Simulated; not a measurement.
# TiN3H6 at 4 levels of theory: results, times and hardware

TiN3H6 has 10 atoms, and is taken here with a charge of +1 and with spin multiplicity 1. A run at the PBE0-D4/def2-TZVP level (174 basis functions) needed 2.2 s, on 4 threads of an Arm Neoverse V1. Every run below took under ten seconds.

Neighbour distances: Ti–N 1.89 Å, N–H 1.02 Å. Single points, run with an electronic-structure code. Settings: def2-TZVP (174 functions); no search from other starts. Hardware for each run: 4 threads of an Arm Neoverse V1.

| Method | Energy (hartree) | HOMO–LUMO gap (eV) | Wall time | Notes |
| --- | --- | --- | --- | --- |
| LDA | −1013.85298 | 2.49 | 1.0 s | started from an earlier run |
| PBE-D4 | −1016.85156 | 2.56 | 1.7 s | started from an earlier run |
| PBE0-D4 | −1016.85204 | 4.86 | 2.2 s |  |

No ratio to PBE-D4 is drawn for PBE0-D4, since the runs differ in settings.

The starting geometry is the same as above. Geometry optimisation, run with an electronic-structure code. Settings: def2-SVP (103 functions); no search from other starts. r²SCAN-D4 took 8.5 s on 4 threads of an Arm Neoverse V1. Result: energy −1016.83754 hartree, HOMO–LUMO gap 3.32 eV.

The PBE0-D4/def2-TZVP run was launched with `dft run in.yaml --threads 4 --pin off --events-out ev --progress --plain --max-ram 4787MiB`.

Times are wall-clock times, each measured once on a host shared with other jobs, which makes it rough. The program was a development build of December 2026, and later builds may differ in speed. The results hold for the settings shown, and need not be converged.
